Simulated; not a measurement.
SnSiNH3Cl: results and run times by method

SnSiNH3Cl has 7 atoms, and is taken here as neutral and with spin multiplicity 2. A run at the r²SCAN-D4/def2-SVP level (91 basis functions) needed 4.5 s, on 2 threads of an AMD EPYC 7R43 (Zen 3).

Neighbour distances include: Sn–Cl 2.59 Å, Sn–N 2.22 Å, Si–Cl 2.19 Å, Si–N 1.68 Å. Single points, run with an electronic-structure code. Settings: unrestricted. Hardware for each run: 2 threads of an AMD EPYC 7R43 (Zen 3).

Method     Basis                    Energy (hartree)  Wall time  Notes
r²SCAN-D4  def2-SVP (91 functions)  −1020.27471       4.5 s      no search from other starts; core potential
HF         STO-3G (53 functions)    −6758.96020       1.9 s

No ratio is drawn from the two times, since the runs differ in settings.

The r²SCAN-D4/def2-SVP run was launched with:
    dft run input.yaml --threads 2 --pin off --max-ram 4350MiB --events-out events.jsonl --progress --plain --runs-dir runs

Each time is the wall time of a single run on a host shared with other jobs, which makes it rough. The program was a development build of December 2026, and later builds may differ in speed. Unless noted, its times include a search for a lower state from other starts. The results hold for the settings shown, and need not be converged.
